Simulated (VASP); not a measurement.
# Ho: results and run times by method

The system is a crystal of composition Ho. A relaxation of cell and atoms at the r²SCAN level (1 atom, 9×9×9 k mesh) took 25 min in VASP, with 1 MPI rank on an Intel Xeon Platinum 8559C (Emerald Rapids).

Starting cell: 1 atom, space group Im-3m, edges of 3.448 Å, angles of 109.5°, 31.55 Å³ per atom. Relaxations of cell and atoms, run with VASP 6.6.1. Further output: populations. Settings: spin-polarised.
- LDA (plane waves to 600 eV with PAW (Ho); 12×12×12 mesh): 8.4 min with 1 MPI rank on an Intel Xeon; relaxed volume 28.21 Å³/atom, no gap, net moment 3.33 μB
- PBEsol-D3(BJ) (plane waves to 600 eV with PAW (Ho); 12×12×12 mesh): 9.2 min with 1 MPI rank on an Intel Xeon; relaxed volume 29.32 Å³/atom, no gap, net moment 3.36 μB
- r²SCAN (plane waves to 800 eV with PAW (Ho); 9×9×9 mesh): 25 min with 1 MPI rank on an Intel Xeon Platinum 8559C (Emerald Rapids); relaxed volume 35.25 Å³/atom, no gap, net moment 3.55 μB

No ratio to LDA is drawn for r²SCAN, since the runs differ in hardware and settings. The time of r²SCAN includes a first relaxation with PBE, which took 15 min.

Each step of the r²SCAN run was launched with `mpirun -np 1 vasp_std > vasp.out`.

Times are wall-clock times, each measured once on a shared host, where other jobs can slow it. Some runs may not have reached the lowest state. The results hold for the settings shown, and need not be converged.
